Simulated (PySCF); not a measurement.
# The cost of calculations on Be6Se6

Be6Se6 has 12 atoms, and is taken here as neutral and with spin multiplicity 1. An NMR calculation at the PBE0/pcSseg-1 level (318 basis functions) needed 6.4 min in PySCF, on 1 thread of an AMD EPYC.

Neighbour distances: Be–Se 2.02 to 2.03 Å. NMR calculations, run with PySCF 2.14.0 (with in-house routines). Settings: pcSseg-1 (318 functions); density fitting. Hardware for each run: 1 thread of an AMD EPYC.

| Method | HOMO–LUMO gap (eV) | Wall time | Notes |
| --- | --- | --- | --- |
| KT2 | 3.26 | 5.3 min |  |
| PBE0 | 4.96 | 6.4 min | also field gradients, a triplet excitation and fields on a grid |

No ratio is drawn from the two times, since the runs differ in settings.

Times are wall-clock times, each measured once on a shared host, where other jobs can slow it. Results belong to these settings; their convergence is not shown here.
